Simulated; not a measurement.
# The cost of calculations on Zr2O

The system is a crystal of composition Zr2O. A relaxation of cell and atoms at the r²SCAN level (3 atoms, 12×12×8 k mesh) finished in 93 s, on 1 thread of an Intel Xeon Platinum 8488C (Sapphire Rapids). Every run below took under five minutes.

Starting cell: 3 atoms, space group P-3m1, edges of 3.285, 3.285 and 5.171 Å, angles of 90°, 90° and 120°, 16.11 Å³ per atom. Relaxation of cell and atoms, run with an electronic-structure code. Settings: plane waves to 500 eV with PAW; a 12×12×8 k mesh; no spin polarisation. r²SCAN took 93 s on 1 thread of an Intel Xeon Platinum 8488C (Sapphire Rapids). Result: relaxed volume 16.10 Å³/atom, no gap.

Starting cell: 3 atoms, space group P-3m1, edges of 3.250, 3.250 and 5.150 Å, angles of 90°, 90° and 120°, 15.70 Å³ per atom. Relaxation of cell and atoms, run with an electronic-structure code. Settings: plane waves to 420 eV with PAW; a 7×7×4 k mesh; no spin polarisation. PBE took 7.6 s on 1 thread of an Intel Xeon Platinum 8375C (Ice Lake). Result: relaxed volume 16.23 Å³/atom, no gap.

The r²SCAN run was launched with `dft run input.yaml --threads 1 --pin off --max-ram 2560MiB --backend cpu --events-out ev --progress --plain --runs-dir out`.

Each time is the wall time of a single run on a shared host, where other jobs can slow it. The times of the program are those of a development build of December 2026. The results hold for the settings shown, and need not be converged.
